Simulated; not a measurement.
C2F6N2P2Pt at 6 levels of theory: results, times and hardware

C2F6N2P2Pt has 13 atoms, and is taken here as neutral and with spin multiplicity 1. A run at the MP2/def2-SVP level (208 basis functions) finished in 9.0 s, on 6 threads of an Intel Xeon at 2.5 GHz, building on an earlier run.

Neighbour distances: Pt–P 2.27 Å, Pt–C 2.00 Å, P–F 1.59 Å, C–N 1.18 Å. Single points, computed with an electronic-structure code. Settings: no search from other starts; core potential; started from an earlier run. Each run used 6 threads of an Intel Xeon at 2.5 GHz.

Method     Basis                      Energy (hartree)  Correlation energy (hartree)  HOMO–LUMO gap (eV)  Dipole (D)  Wall time  Notes
LDA        def2-TZVP (424 functions)  −1579.50817       –                             3.86                –           7.0 s
PBE-D4     def2-TZVP (424 functions)  −1586.48063       –                             3.90                –           11 s
r²SCAN-D4  def2-TZVP (424 functions)  −1587.16729       –                             4.22                7.94        21 s       also forces
PBE0-D4    def2-TZVP (424 functions)  −1586.44648       –                             5.84                –           32 s
PBE-QIDH   def2-TZVP (424 functions)  −1585.99279       –                             –                   –           46 s       20 frozen orbitals
MP2        def2-SVP (208 functions)   −1582.80987       −2.33096                      –                   –           9.0 s      20 frozen orbitals

No ratio to PBE-D4/def2-TZVP is drawn for the higher levels, because of different settings or a start from an earlier run.

The MP2/def2-SVP run was launched with:
    dft run in.yaml --threads 6 --pin off --events-out ev --progress --plain --max-ram 7833MiB

Times are wall-clock times, each measured once on a shared host, where other jobs can slow it. The program was a development build of December 2026, and later builds may differ in speed. The results hold for the settings shown, and need not be converged.
